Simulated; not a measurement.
# How long does r²SCAN take for C3HF?

C3HF (SMILES FC1=[C][CH-]1) has 5 atoms, and is taken here with a charge of −1 and with spin multiplicity 2. A run at the r²SCAN-D4/def2-SVPD level (91 basis functions) took 2.0 s, on 2 threads of an Arm Neoverse V1. Every run below took under ten seconds.

Neighbour distances: C–F 1.52 Å, C–C 1.38 to 1.53 Å, C–H 1.08 Å. Single points, computed with an electronic-structure code. Settings: unrestricted. Each run used 2 threads of an Arm Neoverse V1.
- r²SCAN-D4 (def2-SVPD, 91 functions; no search from other starts): 2.0 s; energy −214.32894 hartree
- HF (STO-3G, 21 functions): 0.12 s; energy −210.44684 hartree

No ratio is drawn from the two times, since the runs differ in settings.

The r²SCAN-D4/def2-SVPD run was launched with `dft run input.yaml --threads 2 --pin off --max-ram 4350MiB --events-out events.jsonl --progress --plain --runs-dir runs`.

Each time is the wall time of a single run on a shared host, where other jobs can slow it. The times of the program are those of a development build of December 2026. Unless noted, its times include a search for a lower state from other starts. The results hold for the settings shown, and need not be converged.
